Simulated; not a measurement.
# Timings for CaZn2Bi2: r²SCAN and HSE06

The system is a crystal of composition CaZn2Bi2. A run at the HSE06 level (5 atoms, 6×6×2 k mesh) finished in 46 s, on 4 threads of an Arm Neoverse V2. Every run below took under a minute.

Cell: 5 atoms, space group P-3m1, edges of 4.577, 4.577 and 7.558 Å, angles of 90°, 90° and 120°, 27.42 Å³ per atom. Single points with forces and stress, run with an electronic-structure code. Settings: a 6×6×2 k mesh; no spin polarisation. Each run used 4 threads of an Arm Neoverse V2.
- r²SCAN (plane waves to 500 eV with PAW): 3.3 s; no gap, pressure 0.0 GPa, largest force 0.005 eV/Å
- HSE06 (plane waves to 420 eV with PAW): 46 s; no gap, pressure 0.6 GPa, largest force 0.077 eV/Å

No cost ratio is given, since the runs differ in settings.

The HSE06 run was launched with `dft run input.yaml --threads 4 --pin off --max-ram 4608MiB --backend cpu --events-out ev --progress --plain --runs-dir out`.

Each time is the wall time of a single run on a host shared with other jobs, which makes it rough. The times of the program are those of a development build of December 2026. Results belong to these settings; their convergence is not shown here.
